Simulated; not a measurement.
# C16H10 at 2 levels of theory: results, times and hardware

C16H10 (SMILES C1=C2C(=Cc3ccccc32)c2ccccc21) has 26 atoms, and is taken here as neutral and with spin multiplicity 3, which need not be its ground state. A run at the PBE0-D4/def2-SVP level (274 basis functions) needed 2.3 min, on 4 threads of an Arm Neoverse V1. Every run below took under five minutes.

Neighbour distances: C–C 1.37 to 1.47 Å, C–H 1.10 Å. Single points, run with an electronic-structure code. Settings: def2-SVP (274 functions); unrestricted; no search from other starts. Each run used 4 threads of an Arm Neoverse V1.
- PBE-D4 (started from an earlier run): 14 s; energy −614.47017 hartree
- PBE0-D4: 2.3 min; energy −614.51392 hartree

No cost ratio is given, since the runs differ in settings.

The PBE0-D4 run was launched with `dft run in.yaml --threads 4 --pin off --events-out ev --progress --plain --max-ram 6963MiB`.

Each time is the wall time of a single run on a host shared with other jobs, which makes it rough. The times of the program are those of a development build of December 2026. Results belong to these settings; their convergence is not shown here.
